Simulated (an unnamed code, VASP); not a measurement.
# BaSn3S4: results and run times by method

The system is a crystal of composition BaSn3S4. A relaxation of cell and atoms at the r²SCAN+rVV10 level (8 atoms, 6×6×6 k mesh) finished in 2.3 h in VASP, with 1 MPI rank on an AMD EPYC (Zen 5).

Starting cell: 8 atoms, space group I4/mmm, edges of 7.231 Å, angles of 131.6°, 131.6° and 70.8°, 25.86 Å³ per atom. Relaxation of cell and atoms, run with VASP 6.6.1. Settings: plane waves to 550 eV with PAW (Ba_sv, S, Sn_d); a 6×6×6 k mesh; no spin polarisation. r²SCAN+rVV10 took 2.3 h with 1 MPI rank on an AMD EPYC (Zen 5). Result: relaxed volume 26.67 Å³/atom, gap 0.14 eV.

The time of r²SCAN+rVV10 includes a first relaxation with PBE, which took 23 min.

Starting cell: 8 atoms, space group P1, edges of 7.230, 7.247 and 7.266 Å, angles of 132.4°, 131.5° and 70°, 25.87 Å³ per atom. Relaxation of cell and atoms, computed with the unnamed code. Settings: plane waves to 420 eV with PAW; a 4×4×4 k mesh; no spin polarisation. PBEsol result: relaxed volume 25.91 Å³/atom, gap 1.18 eV.

Each step of the r²SCAN+rVV10 run was launched with `mpirun -np 1 vasp_std > vasp.out`.

Each time is the wall time of a single run on a host shared with other jobs, which makes it rough. The unnamed code was a development build of December 2026. Gaps are read on the k mesh, which can miss the band edges. Results belong to these settings; their convergence is not shown here.
